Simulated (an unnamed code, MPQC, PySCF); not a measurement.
# How long does CCSD(T) take for AlHF2?

AlHF2 has 4 atoms, and is taken here as neutral and with spin multiplicity 1. A run at the CCSD(T)/def2-TZVPP level (118 basis functions) needed 2.6 s in the unnamed code, on 2 threads of an Intel Xeon 6975P-C (Granite Rapids).

Neighbour distances: Al–F 1.64 Å, Al–H 1.56 Å. Single points, run with the unnamed code. Each one ran with 2 threads of an Intel Xeon 6975P-C (Granite Rapids).

| Method | Basis | Energy (hartree) | Correlation energy (hartree) | HOMO–LUMO gap (eV) | Wall time | Notes |
| --- | --- | --- | --- | --- | --- | --- |
| BLYP-D4 | def2-TZVPP (118 functions) | −442.96036 | – | – | 0.55 s |  |
| PBE-D4 | def2-TZVPP (118 functions) | −442.63337 | – | – | 0.50 s |  |
| B97M-V | def2-TZVPP (118 functions) | −442.83355 | – | – | 1.4 s |  |
| r²SCAN-D4 | def2-TZVPP (118 functions) | −442.85479 | – | – | 0.85 s |  |
| B3LYP-D4 | def2-TZVPP (118 functions) | −442.99231 | – | – | 0.55 s |  |
| PBE0-D4 | def2-TZVPP (118 functions) | −442.65514 | – | 9.25 | 0.55 s |  |
| ωB97M-V | def2-TZVPP (118 functions) | −442.89986 | – | – | 1.4 s |  |
| PBE-QIDH | def2-TZVPP (118 functions) | −442.54832 | – | – | 0.85 s | 7 frozen orbitals |
| MP2 | def2-QZVPP (214 functions) | −442.28600 | −0.63710 | – | 2.0 s | 7 frozen orbitals |
| RPA@PBE | def2-TZVPP (118 functions) | −442.47749 | −0.88565 | – | 0.85 s | 7 frozen orbitals |
| CCSD(T) | def2-TZVPP (118 functions) | −442.23417 | −0.60320 | – | 2.6 s | 7 frozen orbitals |

On like hardware and at like settings, ωB97M-V/def2-TZVPP took about 1.1 times as long as B97M-V/def2-TZVPP, and CCSD(T)/def2-TZVPP about 1.9 times. No ratio to B97M-V/def2-TZVPP is drawn for the other higher levels, because of different settings or a very short run.

Neighbour distances: Al–F 1.64 Å, Al–H 1.56 Å. Single points, computed with PySCF 2.14.0. Settings: def2-TZVPP (118 functions); density fitting. Each one ran with 1 thread of an Intel Xeon at 2.5 GHz (Skylake/Cascade Lake).

| Method | Energy (hartree) | Correlation energy (hartree) | HOMO–LUMO gap (eV) | Dipole (D) | Notes |
| --- | --- | --- | --- | --- | --- |
| PBE-D4 | −442.63345 | – | 7.00 | 1.25 |  |
| r²SCAN-D4 | −442.85487 | – | 7.76 | 1.24 |  |
| ωB97M-V | −442.89991 | – | 13.09 | 1.29 |  |
| PBE-QIDH | −442.54826 | – | – | – | 7 frozen orbitals |
| CCSD(T) | −442.23451 | −0.60365 | – | – | 7 frozen orbitals |

Another geometry was used too. Neighbour distances: Al–F 1.64 Å, Al–H 1.49 Å. Single points with forces, run with MPQC 2.3.1. Settings: started from an earlier run. Each run used 1 thread of an Arm Neoverse V1.

| Method | Basis | Energy (hartree) | Correlation energy (hartree) | HOMO–LUMO gap (eV) | Notes |
| --- | --- | --- | --- | --- | --- |
| PBE0 | def2-SVP (51 functions) | −442.30672 | – | 9.46 |  |
| MP2 | pcseg-2 (108 functions) | −442.18588 | −0.56783 | – | 7 frozen orbitals |

The CCSD(T)/def2-TZVPP (unnamed code) run was launched with `dft run in.yaml --threads 2 --pin off --events-out ev --progress --plain --max-ram 4352MiB`.

Each time is the wall time of a single run on a shared host, where other jobs can slow it. The unnamed code was a development build of December 2026, and later builds may differ in speed. Unless noted, its times include a search for a lower state from other starts. Results belong to these settings; their convergence is not shown here.
